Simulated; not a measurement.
# Timings for Li15Nb16CoO48: PBE and r²SCAN

The system is a supercell of composition Li15Nb16CoO48 with a charge of +1 per cell. A run at the r²SCAN level (80 atoms, 1×1×1 k mesh) needed 1.7 min, on 8 threads of an Intel Xeon at 2.5 GHz (Skylake/Cascade Lake).

Cell: 80 atoms, edges of 11.101 Å, angles of 55.7°, 10.90 Å³ per atom. Single points with forces, run with an electronic-structure code. Settings: a 1×1×1 k mesh; spin-polarised; total moment held. Hardware for each run: 8 threads of an Intel Xeon at 2.5 GHz (Skylake/Cascade Lake).

| Method | Basis | Gap (eV) | Largest force (eV/Å) | Net moment (μB) | Wall time | Notes |
| --- | --- | --- | --- | --- | --- | --- |
| PBE | PAW (an earlier set), 420 eV | 0.72 | 0.024 | 3.00 | 15 s | started from an earlier run |
| r²SCAN | PAW (an earlier set), 500 eV | 1.74 | – | 3.00 | 1.7 min |  |

No ratio is drawn from the two times, since the runs differ in settings.

The r²SCAN run was launched with `dft run input.yaml --threads 8 --pin off --max-ram 19783MiB --backend cpu --events-out ev --progress --plain --runs-dir out`.

Times are wall-clock times, each measured once on a host shared with other jobs, which makes it rough. The times of the program are those of a development build of December 2026. With spin, its times can include a search for a lower state. Gaps lie between the cell's highest filled and lowest empty level on the k mesh. The 1×1×1 mesh is coarse, and a denser one would cost more. Some runs may not have reached the lowest state. The results hold for the settings shown, and need not be converged.
